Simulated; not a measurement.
C2: results and run times by method

C2 has 2 atoms, and is taken here with a charge of +1 and with spin multiplicity 6, which need not be its ground state. A run at the CCSD(T)/def2-QZVPP level (114 basis functions) finished in 2.9 s, on 4 threads of an Arm Neoverse N1. Every run below took under ten seconds.

Neighbour distances: C–C 1.40 Å. Single points, computed with an electronic-structure code. Settings: def2-QZVPP (114 functions); unrestricted.

Method   Energy (hartree)  Correlation energy (hartree)  Wall time  Hardware                    Notes
BLYP     −75.32483         –                             2.3 s      1 thread, Arm Neoverse N1
PBE      −75.25084         –                             2.1 s      1 thread, Arm Neoverse N1
B97M-V   −75.35802         –                             8.0 s      1 thread, Arm Neoverse N1
r²SCAN   −75.33275         –                             4.2 s      1 thread, Arm Neoverse N1
HF       −75.05687         –                             0.70 s     1 thread, Arm Neoverse N1
B3LYP    −75.34598         –                             1.9 s      1 thread, Arm Neoverse N1
PBE0     −75.26578         –                             1.7 s      1 thread, Arm Neoverse N1
ωB97M-V  −75.32432         –                             5.5 s      1 thread, Arm Neoverse N1
B2PLYP   −75.28733         –                             3.1 s      1 thread, Arm Neoverse N1   2 frozen orbitals
CCSD(T)  −75.20026         −0.14339                      2.9 s      4 threads, Arm Neoverse N1  2 frozen orbitals

No ratio to PBE is drawn for the higher levels, because of different hardware or searches for a lower state.

Another geometry was used too. Neighbour distances: C–C 1.30 Å. Single point, run with an electronic-structure code. Settings: 6-31G (18 functions); restricted open-shell. full CI (2 frozen orbitals) took 2.7 s on one NVIDIA H100 GPU and 1 thread of an AMD EPYC 7R13 (Zen 3). Result: energy −75.05781 hartree.

The CCSD(T)/def2-QZVPP run was launched with:
    dft run in.yaml --threads 4 --pin off --events-out ev --progress --plain --max-ram 9574MiB

Times are wall-clock times, each measured once on a shared host, where other jobs can slow it. Other jobs may have used the GPU too. The program was a development build of December 2026, and later builds may differ in speed. Unless noted, its times include a search for a lower state from other starts. Results belong to these settings; their convergence is not shown here.
